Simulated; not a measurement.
# What PBEsol and HSE06 cost for Ga33P31

The system is a supercell of composition Ga33P31. A run at the HSE06 level (64 atoms, 1×1×1 shifted k mesh) finished in 44 s, on one NVIDIA GB200 GPU and 8 threads of an Arm Neoverse V2. Every run below took under a minute.

Cell: 64 atoms, edges of 10.877 Å, angles of 90°, 20.11 Å³ per atom. Single point with forces, populations and analysis of states, computed with an electronic-structure code. Settings: plane waves to 420 eV with PAW; a 1×1×1 shifted k mesh; spin-polarised; symmetry off. HSE06 took 44 s on one NVIDIA GB200 GPU and 8 threads of an Arm Neoverse V2. Result: largest force 0.246 eV/Å.

At one k point in this cell, the results of HSE06 may be off.

Starting cell: 64 atoms, edges of 10.877 Å, angles of 90°, 20.11 Å³ per atom. Its atoms' positions may differ from those above. Relaxation of the atoms, computed with an electronic-structure code. Further output: populations. Settings: plane waves to 420 eV with PAW; a 1×1×1 shifted k mesh; no spin polarisation; symmetry off. PBEsol took 12 s on one NVIDIA GB300 GPU and 8 threads of an Arm Neoverse V2. Result: gap 0.27 eV.

The HSE06 run was launched with `dft run in.yaml --threads 8 --pin off --max-ram 118750MiB --runs-dir r --events-out ev --progress --plain --backend cuda --devices 0, --max-vram 170GiB`.

Each time is the wall time of a single run on a host shared with other jobs, which makes it rough. Other jobs may have used the GPU too. The times of the program are those of a development build of December 2026. With spin, its times can include a search for a lower state. Gaps lie between the cell's highest filled and lowest empty level on the k mesh. Results belong to these settings; their convergence is not shown here.
